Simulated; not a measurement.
# SrGa63O96: results and run times by method

The system is a supercell of composition SrGa63O96. A run at the r²SCAN level (160 atoms, 1×1×1 k mesh) needed 11 s, on one NVIDIA H100 GPU and 4 threads of an AMD EPYC 7R13 (Zen 3). Every run below took under a minute.

Cell: 160 atoms, edges of 12.456, 12.333 and 11.754 Å, angles of 90°, 103.7° and 90°, 10.96 Å³ per atom. Single points with forces, computed with an electronic-structure code. Settings: a 1×1×1 k mesh; spin-polarised; total moment held. Each one ran with one NVIDIA H100 GPU and 4 threads of an AMD EPYC 7R13 (Zen 3).

| Method | Basis | Gap (eV) | Largest force (eV/Å) | Net moment (μB) | Wall time | Notes |
| --- | --- | --- | --- | --- | --- | --- |
| PBE | PAW (an earlier set), 420 eV | none | 0.034 | 1.00 | 4.8 s | started from an earlier run |
| r²SCAN | PAW (an earlier set), 500 eV | none | 0.365 | 1.00 | 11 s |  |

No ratio is drawn from the two times, since the runs differ in settings.

Each time is the wall time of a single run on a shared host, where other jobs can slow it. Other jobs may have used the GPU too. The times of the program are those of a development build of December 2026. With spin, its times can include a search for a lower state. The 1×1×1 mesh is coarse, and a denser one would cost more. The results hold for the settings shown, and need not be converged.
